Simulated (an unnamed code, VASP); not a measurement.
# The cost of calculations on LaRhSn

The system is a crystal of composition LaRhSn. A relaxation at fixed volume at the r²SCAN level (9 atoms, 6×6×8 k mesh) needed 2.5 min in the unnamed code, on 4 threads of an Arm Neoverse V1.

Starting cell: 9 atoms, space group P-62m, edges of 7.537, 7.537 and 4.268 Å, angles of 90°, 90° and 120°, 23.33 Å³ per atom. Relaxation at fixed volume, computed with the unnamed code. Settings: plane waves to 500 eV with PAW; a 6×6×8 k mesh; no spin polarisation. r²SCAN took 2.5 min on 4 threads of an Arm Neoverse V1. Result: no gap.

Starting cell: 9 atoms, space group P-62m, edges of 7.510, 7.510 and 4.247 Å, angles of 90°, 90° and 120°, 23.05 Å³ per atom. Relaxation of cell and atoms, run with VASP 6.6.1. Settings: plane waves to 600 eV with PAW (La, Rh_pv, Sn_d); a 6×6×8 k mesh; no spin polarisation; PBEsol. Result: relaxed volume 22.27 Å³/atom, no gap.

The r²SCAN run was launched with `dft run input.yaml --threads 4 --pin off --max-ram 10240MiB --backend cpu --events-out ev --progress --plain --runs-dir out`.

Times are wall-clock times, each measured once on a shared host, where other jobs can slow it. The times of the unnamed code are those of a development build of December 2026. Results belong to these settings; their convergence is not shown here.
